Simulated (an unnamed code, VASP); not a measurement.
# What PBE and HSE06 cost for GaAs

The system is a crystal of composition GaAs. A run at the HSE06 level (2 atoms, 4×4×5 k mesh) needed 21 s in the unnamed code, on one NVIDIA H100 GPU and 2 threads of an AMD EPYC 7R13 (Zen 3).

Cell: 2 atoms, space group P4/mmm, edges of 3.810, 3.810 and 2.739 Å, angles of 90°, 19.88 Å³ per atom. Single points with forces and stress, run with the unnamed code. Settings: plane waves to 420 eV with PAW; no spin polarisation.

| Method | k mesh | Gap (eV) | Pressure (GPa) | Wall time | Hardware | Notes |
| --- | --- | --- | --- | --- | --- | --- |
| PBE | 7×7×10 | none | 0.1 | 2.2 s | 1 thread, Intel Xeon at 2.3 GHz |  |
| HF | 4×4×5 | none | 5.6 | 37 s | 1 × NVIDIA H100 + 2 threads, AMD EPYC 7R13 (Zen 3) |  |
| HSE06 | 4×4×5 | none | −0.6 | 21 s | 1 × NVIDIA H100 + 2 threads, AMD EPYC 7R13 (Zen 3) | also bands on a path |
| PBE0 | 4×4×5 | none | −0.8 | 27 s | 1 × NVIDIA H100 + 2 threads, AMD EPYC 7R13 (Zen 3) |  |
| PBEsol0 | 4×4×5 | none | −3.1 | 23 s | 1 × NVIDIA H100 + 2 threads, AMD EPYC 7R13 (Zen 3) |  |

No ratio to PBE is drawn for HSE06, PBE0 or PBEsol0, since the runs differ in hardware and settings.

Starting cell: 2 atoms, space group P4/mmm, edges of 3.336, 3.336 and 4.373 Å, angles of 90°, 24.34 Å³ per atom. Relaxations of cell and atoms, computed with the unnamed code. Settings: a 6×6×4 k mesh; no spin polarisation.

| Method | Basis | Relaxed volume (Å³/atom) | Gap (eV) | Wall time | Hardware |
| --- | --- | --- | --- | --- | --- |
| PBE | PAW, 420 eV | 19.40 | none | 5.5 s | 1 thread, Intel Xeon 6975P-C (Granite Rapids) |
| r²SCAN | PAW, 500 eV | 18.82 | none | 30 s | 1 thread, Arm Neoverse V2 |

No ratio is drawn from the two times, since the runs differ in hardware and settings.

Starting cell: 2 atoms, space group P4/mmm, edges of 3.810, 3.810 and 2.739 Å, angles of 90°, 19.88 Å³ per atom. Relaxation of cell and atoms, run with VASP 6.6.1. Settings: plane waves to 600 eV with PAW (As, Ga_d); a 4×4×5 k mesh; no spin polarisation; HSE06 with 1 MPI rank on an AMD EPYC 9R14 (Zen 4). Result: relaxed volume 19.52 Å³/atom, no gap.

HSE06 includes a first step with PBE.

Each step of the HSE06 (VASP) run was launched with `mpirun -np 1 vasp_std > vasp.out`.

Times are wall-clock times, each measured once on a host shared with other jobs, which makes it rough. Other jobs may have used the GPU too. The times of the unnamed code are those of a development build of December 2026. The 4×4×5 mesh is coarse, and a denser one would cost more. Results belong to these settings; their convergence is not shown here.
